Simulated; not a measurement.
# Timings for C2H5BOSi: LDA, CCSD(T) and more

C2H5BOSi (SMILES BOC1=C[SiH2]1) has 10 atoms, and is taken here as neutral and with spin multiplicity 1. A run at the CCSD(T)/def2-SVP level (99 basis functions) took 11 s, on 2 threads of an Arm Neoverse N1. Every run below took under a minute.

Neighbour distances include: Si–C 1.80 to 1.82 Å, C–O 1.35 Å, B–O 1.36 Å, C–C 1.33 Å. Single points, run with an electronic-structure code. Hardware for each run: 2 threads of an Arm Neoverse N1.

| Method | Basis | Energy (hartree) | Correlation energy (hartree) | HOMO–LUMO gap (eV) | Dipole (D) | Wall time | Notes |
| --- | --- | --- | --- | --- | --- | --- | --- |
| LDA | def2-TZVPP (236 functions) | −466.08914 | – | 4.31 | – | 3.2 s |  |
| BLYP-D4 | def2-TZVPP (236 functions) | −468.76182 | – | 4.44 | – | 5.5 s |  |
| B97M-V | def2-TZVPP (236 functions) | −468.72554 | – | 4.99 | – | 22 s |  |
| r²SCAN-D4 | def2-TZVPP (236 functions) | −468.67844 | – | 5.01 | 0.86 | 13 s | also forces |
| HSE06-D4 | def2-TZVPP (236 functions) | −468.45914 | – | 5.81 | – | 7.5 s |  |
| PBE0-D4 | def2-TZVPP (236 functions) | −468.47595 | – | 6.59 | – | 8.0 s |  |
| r²SCAN0-D4 | def2-TZVPP (236 functions) | −468.65340 | – | 6.94 | – | 13 s |  |
| B2PLYP | def2-TZVPP (236 functions) | −468.54118 | – | – | – | 15 s | 9 frozen orbitals |
| MP2 | def2-TZVPP (236 functions) | −467.91424 | −0.75923 | – | – | 8.0 s | 9 frozen orbitals |
| RPA@PBE | def2-TZVPP (236 functions) | −468.36417 | −1.26805 | – | – | 14 s | 9 frozen orbitals |
| CCSD(T) | def2-SVP (99 functions) | −467.52816 | −0.68401 | – | – | 11 s | 9 frozen orbitals |

At the same numerical settings on the same kind of machine, B2PLYP/def2-TZVPP took about 4.5 times as long as LDA/def2-TZVPP, MP2/def2-TZVPP about 2.5 times and RPA@PBE/def2-TZVPP about 4.2 times. No ratio to LDA/def2-TZVPP is drawn for r²SCAN-D4/def2-TZVPP or CCSD(T)/def2-SVP, since the runs differ in settings.

The CCSD(T)/def2-SVP run was launched with `dft run in.yaml --threads 2 --pin off --events-out ev --progress --plain --max-ram 4352MiB`.

Each time is the wall time of a single run on a host shared with other jobs, which makes it rough. The program was a development build of December 2026, and later builds may differ in speed. Unless noted, its times include a search for a lower state from other starts. The results hold for the settings shown, and need not be converged.
